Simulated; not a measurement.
# What LDA and CCSD(T) cost for C2H9AlFP

C2H9AlFP (SMILES [CH3][Al-]([CH3])([F])[PH3+]) has 14 atoms, and is taken here as neutral and with spin multiplicity 1. A run at the CCSD(T)/def2-TZVPP level (303 basis functions) needed 14 min, on 4 threads of an Arm Neoverse V2.

Neighbour distances include: Al–P 2.60 Å, Al–F 1.68 Å, Al–C 1.96 Å, P–H 1.41 Å. Single points, computed with an electronic-structure code. Hardware for each run: 4 threads of an Arm Neoverse V2.

| Method | Basis | Energy (hartree) | Correlation energy (hartree) | HOMO–LUMO gap (eV) | Dipole (D) | Wall time | Notes |
| --- | --- | --- | --- | --- | --- | --- | --- |
| LDA | def2-TZVPP (303 functions) | −761.68545 | – | 4.84 | – | 1.5 s |  |
| revPBE-D4 | def2-TZVPP (303 functions) | −765.28821 | – | 4.85 | – | 2.5 s |  |
| B97M-V | def2-TZVPP (303 functions) | −765.26359 | – | 5.28 | – | 11 s |  |
| r²SCAN-D4 | def2-TZVPP (303 functions) | −765.30013 | – | 5.36 | 4.14 | 6.0 s | also forces |
| BHLYP-D4 | def2-TZVPP (303 functions) | −765.36736 | – | 9.19 | – | 3.9 s |  |
| HSE06-D4 | def2-TZVPP (303 functions) | −764.98312 | – | 6.24 | – | 4.3 s |  |
| PBE0-D4 | def2-TZVPP (303 functions) | −765.00665 | – | 7.02 | – | 3.9 s |  |
| PBE-QIDH | def2-TZVPP (303 functions) | −764.80613 | – | – | – | 6.5 s | 13 frozen orbitals |
| MP2 | def2-QZVPP (581 functions) | −764.22135 | −0.93296 | – | – | 33 s | 13 frozen orbitals |
| RPA@PBE | def2-TZVPP (303 functions) | −764.67579 | −1.47567 | – | – | 8.0 s | 13 frozen orbitals |
| CCSD(T) | def2-TZVPP (303 functions) | −764.22085 | −0.95875 | – | – | 14 min | 13 frozen orbitals |

At the same numerical settings on the same kind of machine, PBE-QIDH/def2-TZVPP took about 4.3 times as long as LDA/def2-TZVPP, RPA@PBE/def2-TZVPP about 5.3 times and CCSD(T)/def2-TZVPP about 560 times. No ratio to LDA/def2-TZVPP is drawn for r²SCAN-D4/def2-TZVPP or MP2/def2-QZVPP, since the runs differ in settings.

The CCSD(T)/def2-TZVPP run was launched with `dft run in.yaml --threads 4 --pin off --events-out ev --progress --plain --max-ram 10444MiB`.

Each time is the wall time of a single run on a shared host, where other jobs can slow it. The times of the program are those of a development build of December 2026. Unless noted, its times include a search for a lower state from other starts. The results hold for the settings shown, and need not be converged.
